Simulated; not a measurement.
# MgSiH2F at 6 levels of theory: results, times and hardware

MgSiH2F (SMILES [F][Mg][SiH2]) has 5 atoms, and is taken here as neutral and with spin multiplicity 2. A run at the CCSD(T)/def2-TZVPP level (133 basis functions) finished in 32 s, on 2 threads of an Intel Xeon Platinum 8488C (Sapphire Rapids). Every run below took under a minute.

Neighbour distances: Mg–Si 2.50 Å, Mg–F 1.75 Å, Si–H 1.49 Å. Single points, run with an electronic-structure code. Settings: def2-TZVPP (133 functions); unrestricted. Each run used 2 threads of an Intel Xeon Platinum 8488C (Sapphire Rapids).

| Method | Energy (hartree) | Correlation energy (hartree) | Wall time | Notes |
| --- | --- | --- | --- | --- |
| PBE-D4 | −590.32242 | – | 1.3 s |  |
| r²SCAN-D4 | −590.59816 | – | 2.6 s |  |
| B3LYP-D4 | −590.74075 | – | 1.8 s |  |
| PBE0-D4 | −590.36839 | – | 1.6 s |  |
| ωB97M-V | −590.62404 | – | 5.5 s |  |
| CCSD(T) | −589.83197 | −0.60024 | 32 s | 7 frozen orbitals |

No ratio to PBE-D4 is drawn for the higher levels, because of different settings or searches for a lower state.

The CCSD(T) run was launched with `dft run in.yaml --threads 2 --pin off --events-out ev --progress --plain --max-ram 4352MiB`.

Each time is the wall time of a single run on a host shared with other jobs, which makes it rough. The program was a development build of December 2026, and later builds may differ in speed. Unless noted, its times include a search for a lower state from other starts. The results hold for the settings shown, and need not be converged.
